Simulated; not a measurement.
The cost of calculations on BeAl

BeAl has 2 atoms, and is taken here as neutral and with spin multiplicity 4, which need not be its ground state. A run at the full CI/aug-cc-pVDZ level (50 basis functions) took 2.4 min, on 1 thread of an Arm Neoverse V2. Every run below took under five minutes.

Neighbour distances: Be–Al 2.41 Å. Single points, computed with an electronic-structure code.

Method          Basis                       Energy (hartree)  Correlation energy (hartree)  Wall time  Hardware                    Notes
PBE             aug-cc-pVDZ (50 functions)  −256.84571        –                             6.0 s      1 thread, Arm Neoverse V2   unrestricted
r²SCAN          aug-cc-pVDZ (50 functions)  −256.97721        –                             14 s       1 thread, Arm Neoverse V2   unrestricted
HF              aug-cc-pVDZ (50 functions)  −256.43791        –                             0.96 s     1 thread, Arm Neoverse V2   unrestricted
HSE06           aug-cc-pVDZ (50 functions)  −256.86657        –                             6.5 s      1 thread, Arm Neoverse V2   unrestricted
PBE0            aug-cc-pVDZ (50 functions)  −256.87386        –                             6.5 s      1 thread, Arm Neoverse V2   unrestricted
ωB97M-V         aug-cc-pVDZ (50 functions)  −256.97405        –                             22 s       1 thread, Arm Neoverse V2   unrestricted
B2PLYP          aug-cc-pVDZ (50 functions)  −256.86952        –                             6.5 s      1 thread, Arm Neoverse V2   6 frozen orbitals; unrestricted
MP2             aug-cc-pVDZ (50 functions)  −256.47339        −0.05834                      0.33 s     1 thread, Arm Neoverse V2   5 frozen orbitals; unrestricted; no search from other starts
RPA@PBE         aug-cc-pVDZ (50 functions)  −256.57234        −0.15632                      7.5 s      1 thread, Arm Neoverse V2   6 frozen orbitals; unrestricted
SC-NEVPT2(3,8)  cc-pVDZ (32 functions)      −256.48674        –                             0.69 s     1 thread, Arm Neoverse V2   frozen core; restricted open-shell; no search from other starts
CCSD(T)         aug-cc-pVDZ (50 functions)  −256.50898        −0.07107                      5.0 s      1 thread, Arm Neoverse V2   6 frozen orbitals; unrestricted
CCSD(T)         def2-QZVPP (106 functions)  −256.52710        −0.08079                      17 s       4 threads, Arm Neoverse N1  6 frozen orbitals; unrestricted
CCSDT(Q)        aug-cc-pVDZ (50 functions)  −256.51040        −0.07250                      14 s       1 thread, Arm Neoverse V2   6 frozen orbitals; unrestricted
full CI         aug-cc-pVDZ (50 functions)  −256.51045        –                             2.4 min    1 thread, Arm Neoverse V2   6 frozen orbitals; restricted open-shell

No ratio to PBE/aug-cc-pVDZ is drawn for the higher levels, because of different hardware or settings or searches for a lower state. CCSDT(Q)/aug-cc-pVDZ lies 1.42 millihartree below CCSD(T)/aug-cc-pVDZ.

The full CI/aug-cc-pVDZ run was launched with:
    dft run in.yaml --threads 1 --pin off --events-out ev --progress --plain --max-ram 2393MiB

Times are wall-clock times, each measured once on a host shared with other jobs, which makes it rough. The times of the program are those of a development build of December 2026. Unless noted, its times include a search for a lower state from other starts. The results hold for the settings shown, and need not be converged.
